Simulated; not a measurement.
# Timings for C3H4LiMg: HF and r²SCAN

C3H4LiMg (SMILES [CH]1[Mg][LiH]2[CH2][C]12) has 9 atoms, and is taken here as neutral and with spin multiplicity 2. A run at the r²SCAN-D4/def2-SVP level (89 basis functions) took 7.2 s, on 2 threads of an Arm Neoverse N1. Every run below took under ten seconds.

Neighbour distances include: Mg–C 2.23 Å, Li–Mg 2.65 Å, C–C 1.27 to 1.32 Å, Li–C 2.20 to 2.26 Å. Single points, run with an electronic-structure code. Settings: unrestricted. Each one ran with 2 threads of an Arm Neoverse N1.
- r²SCAN-D4 (def2-SVP, 89 functions; no search from other starts): 7.2 s; energy −323.92786 hartree
- HF (STO-3G, 33 functions): 0.56 s; energy −318.86093 hartree

No cost ratio is given, since the runs differ in settings.

The r²SCAN-D4/def2-SVP run was launched with `dft run input.yaml --threads 2 --pin off --max-ram 4350MiB --events-out events.jsonl --progress --plain --runs-dir runs`.

Each time is the wall time of a single run on a host shared with other jobs, which makes it rough. The times of the program are those of a development build of December 2026. Unless noted, its times include a search for a lower state from other starts. Results belong to these settings; their convergence is not shown here.
